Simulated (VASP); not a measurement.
What r²SCAN and HSE06 cost for Pb2GeCl6

The system is a crystal of composition Pb2GeCl6. A run at the HSE06 level (9 atoms, 2×2×2 k mesh) finished in 7.7 min in VASP, with 1 MPI rank on an AMD EPYC (Zen 5). Every run below took under ten minutes.

Cell: 9 atoms, space group Fm-3m, edges of 6.944 Å, angles of 60°, 26.31 Å³ per atom. Single point with forces and stress, computed with VASP 6.6.1. Settings: plane waves to 410 eV with PAW (Cl, Ge_d, Pb_d); a 2×2×2 k mesh; no spin polarisation. HSE06 (PRECFOCK = Fast) took 7.7 min with 1 MPI rank on an AMD EPYC (Zen 5). Result: gap 0.33 eV, pressure 1.5 GPa, largest force 1.457 eV/Å.

The forces show that the atoms are well away from equilibrium. The time of HSE06 includes a first step with PBE, which took 26 s.

Another cell: 9 atoms, space group Fm-3m, edges of 6.196 Å, angles of 60°, 18.69 Å³ per atom. Single point with forces and stress, run with VASP 6.6.1. Settings: plane waves to 550 eV with PAW (Cl, Ge_d, Pb_d); a 6×6×6 k mesh; no spin polarisation. r²SCAN took 7.6 min with 1 MPI rank on an Intel Xeon. Result: gap 0.13 eV, pressure 19.9 GPa.

The time of r²SCAN includes a first step with PBE, which took 2.3 min.

Each step of the HSE06 run was launched with:
    mpirun -np 1 vasp_std > vasp.out

Each time is the wall time of a single run on a shared host, where other jobs can slow it. Gaps are read on the k mesh, which can miss the band edges. Results belong to these settings; their convergence is not shown here.
